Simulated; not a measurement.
# The cost of calculations on GaPNH5

GaPNH5 (SMILES [NH2][GaH][PH2]) has 8 atoms, and is taken here as neutral and with spin multiplicity 3, which need not be its ground state. A run at the PBE0/def2-TZVPD level (179 basis functions) needed 20 s, on 2 threads of an Arm Neoverse V1.

Neighbour distances include: Ga–P 2.32 Å, Ga–N 1.81 Å, Ga–H 1.56 Å, P–H 1.43 Å. Single point, computed with an electronic-structure code. Settings: def2-TZVPD (179 functions); unrestricted. PBE0 took 20 s on 2 threads of an Arm Neoverse V1. Result: energy −2323.40558 hartree.

Another geometry was used too. Neighbour distances include: Ga–P 2.33 Å, Ga–N 1.82 Å, Ga–H 1.58 Å, P–H 1.40 Å. Single point, run with an electronic-structure code. Settings: def2-SVP (89 functions); unrestricted; no search from other starts. r²SCAN-D4 took 3.6 s on 2 threads of an Arm Neoverse V1. Result: energy −2323.36138 hartree.

The PBE0/def2-TZVPD run was launched with `dft run input.yaml --threads 2 --pin off --max-ram 4350MiB --events-out events.jsonl --progress --plain --runs-dir runs`.

Each time is the wall time of a single run on a host shared with other jobs, which makes it rough. The program was a development build of December 2026, and later builds may differ in speed. Unless noted, its times include a search for a lower state from other starts. The results hold for the settings shown, and need not be converged.
